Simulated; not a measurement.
CH4AlClGa at 3 levels of theory: results, times and hardware

CH4AlClGa (SMILES [CH3][AlH][Ga+][Cl]) has 8 atoms, and is taken here with a charge of +1 and with spin multiplicity 1. A run at the CCSD(T)/def2-SVP level (102 basis functions) needed 6.0 s, on 2 threads of an Arm Neoverse V2. Every run below took under ten seconds.

Neighbour distances include: Ga–Cl 2.11 Å, Ga–Al 2.69 Å, Al–C 1.93 Å, Al–H 1.56 Å. Single points, run with an electronic-structure code. Each run used 2 threads of an Arm Neoverse V2.

Method   Basis                       Energy (hartree)  Correlation energy (hartree)  Wall time  Notes
MP2      def2-TZVPP (219 functions)  −2665.35981       −0.62949                      4.5 s      20 frozen orbitals
CCSD(T)  def2-SVP (102 functions)    −2664.76784       −0.57360                      6.0 s      20 frozen orbitals

No cost ratio is given, since the runs differ in settings.

Another geometry was used too. Neighbour distances include: Ga–Cl 2.09 Å, Ga–Al 2.78 Å, Al–C 1.95 Å, Al–H 1.55 Å. Single point, run with an electronic-structure code. Settings: def2-SVP (102 functions); no search from other starts. r²SCAN-D4 took 2.1 s on 2 threads of an Arm Neoverse V2. Result: energy −2667.20475 hartree, HOMO–LUMO gap 4.43 eV.

The CCSD(T)/def2-SVP run was launched with:
    dft run input.yaml --threads 2 --pin off --max-ram 4350MiB --events-out events.jsonl --progress --plain --runs-dir runs

Times are wall-clock times, each measured once on a shared host, where other jobs can slow it. The times of the program are those of a development build of December 2026. Unless noted, its times include a search for a lower state from other starts. Results belong to these settings; their convergence is not shown here.
